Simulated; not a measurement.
# Timings for CH3Br: HF and r²SCAN

CH3Br has 5 atoms, and is taken here as neutral and with spin multiplicity 1. A run at the r²SCAN-D4/def2-SVP level (61 basis functions) took 1.2 s, on 1 thread of an Arm Neoverse V2.

Neighbour distances: C–Br 1.81 Å, C–H 1.11 Å. No bond of normal length joins CHBr, H and H, which come within 0.78 Å. Single points, computed with an electronic-structure code. Each run used 1 thread of an Arm Neoverse V2.
- r²SCAN-D4 (def2-SVP, 61 functions; no search from other starts): 1.2 s; energy −2613.50389 hartree
- HF (STO-3G, 26 functions): 0.10 s; energy −2583.60381 hartree

No cost ratio is given, since the runs differ in settings.

The r²SCAN-D4/def2-SVP run was launched with `dft run input.yaml --threads 1 --pin off --max-ram 2610MiB --events-out events.jsonl --progress --plain --runs-dir runs`.

Each time is the wall time of a single run on a host shared with other jobs, which makes it rough. The times of the program are those of a development build of December 2026. Unless noted, its times include a search for a lower state from other starts. Results belong to these settings; their convergence is not shown here.
